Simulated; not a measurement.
How long does r²SCAN take for C2HF2Na?

C2HF2Na has 6 atoms, and is taken here as neutral and with spin multiplicity 1. A run at the r²SCAN-D4/def2-SVP level (76 basis functions) needed 1.6 s, on 2 threads of an Arm Neoverse V1.

Neighbour distances include: Na–F 1.90 to 1.95 Å, Na–C 2.33 to 2.39 Å, C–F 1.44 to 1.50 Å, C–C 1.30 Å. Single points, computed with an electronic-structure code. Each run used 2 threads of an Arm Neoverse V1.

Method     Basis                    Energy (hartree)  Wall time  Notes
r²SCAN-D4  def2-SVP (76 functions)  −438.27224        1.6 s      no search from other starts
HF         STO-3G (30 functions)    −431.25873        0.12 s

No cost ratio is given, since the runs differ in settings.

The r²SCAN-D4/def2-SVP run was launched with:
    dft run input.yaml --threads 2 --pin off --max-ram 4350MiB --events-out events.jsonl --progress --plain --runs-dir runs

Times are wall-clock times, each measured once on a host shared with other jobs, which makes it rough. The times of the program are those of a development build of December 2026. Unless noted, its times include a search for a lower state from other starts. The results hold for the settings shown, and need not be converged.
